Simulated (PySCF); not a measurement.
# C3H6O4Si at 2 levels of theory: results, times and hardware

C3H6O4Si (SMILES COC(=O)C(=O)O[SiH3]) has 14 atoms, and is taken here as neutral and with spin multiplicity 1. A TDDFT calculation at the B3LYP/def2-SVPD level (224 basis functions) took 39 s in PySCF, on 1 thread of an Intel Xeon Platinum 8259CL (Cascade Lake). Every run below took under a minute.

Neighbour distances include: Si–O 1.72 Å, C–O 1.20 to 1.42 Å, C–C 1.53 Å, Si–H 1.48 to 1.49 Å. TDDFT calculation with polarisability, computed with PySCF 2.14.0 (with in-house routines). Settings: def2-SVPD (224 functions); density fitting. B3LYP (6 singlets) took 39 s on 1 thread of an Intel Xeon Platinum 8259CL (Cascade Lake). Result: lowest singlet excitation 4.13 eV, HOMO–LUMO gap 5.70 eV.

The geometry is the same as above. Single point with fields on a grid, computed with PySCF 2.14.0 (with in-house routines). Settings: ma-def2-SVP (178 functions); density fitting. M06-2X took 33 s on 1 thread of an Intel Xeon Platinum 8259CL (Cascade Lake). Result: energy −707.77947 hartree, HOMO–LUMO gap 8.91 eV, dipole 0.38 D.

Each time is the wall time of a single run on a host shared with other jobs, which makes it rough. Results belong to these settings; their convergence is not shown here.
